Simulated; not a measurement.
# LiBe31S32 at 2 levels of theory: results, times and hardware

The system is a supercell of composition LiBe31S32. A run at the HSE06 level (64 atoms, 1×1×1 shifted k mesh) finished in 16 s, on one NVIDIA GB200 GPU and 8 threads of an Arm Neoverse V2. Every run below took under a minute.

Cell: 64 atoms, edges of 9.676 Å, angles of 90°, 14.15 Å³ per atom. Single point with forces, populations and analysis of states, run with an electronic-structure code. Settings: plane waves to 420 eV with PAW; a 1×1×1 shifted k mesh; spin-polarised; symmetry off. HSE06 took 16 s on one NVIDIA GB200 GPU and 8 threads of an Arm Neoverse V2. Result: largest force 0.247 eV/Å.

At one k point in this cell, the results of HSE06 may be off.

Starting cell: 64 atoms, edges of 9.676 Å, angles of 90°, 14.15 Å³ per atom. Its atoms' positions may differ from those above. Relaxation of the atoms, run with an electronic-structure code. Further output: populations. Settings: plane waves to 420 eV with PAW; a 1×1×1 shifted k mesh; spin-polarised; symmetry off. PBEsol took 3.8 s on one NVIDIA GB200 GPU and 8 threads of an Arm Neoverse V2. Result: gap 0.02 eV, net moment 1.00 μB.

The HSE06 run was launched with `dft run in.yaml --threads 8 --pin off --max-ram 118750MiB --runs-dir r --events-out ev --progress --plain --backend cuda --devices 0, --max-vram 170GiB`.

Each time is the wall time of a single run on a host shared with other jobs, which makes it rough. Other jobs may have used the GPU too. The times of the program are those of a development build of December 2026. With spin, its times can include a search for a lower state. Gaps lie between the cell's highest filled and lowest empty level on the k mesh. Results belong to these settings; their convergence is not shown here.
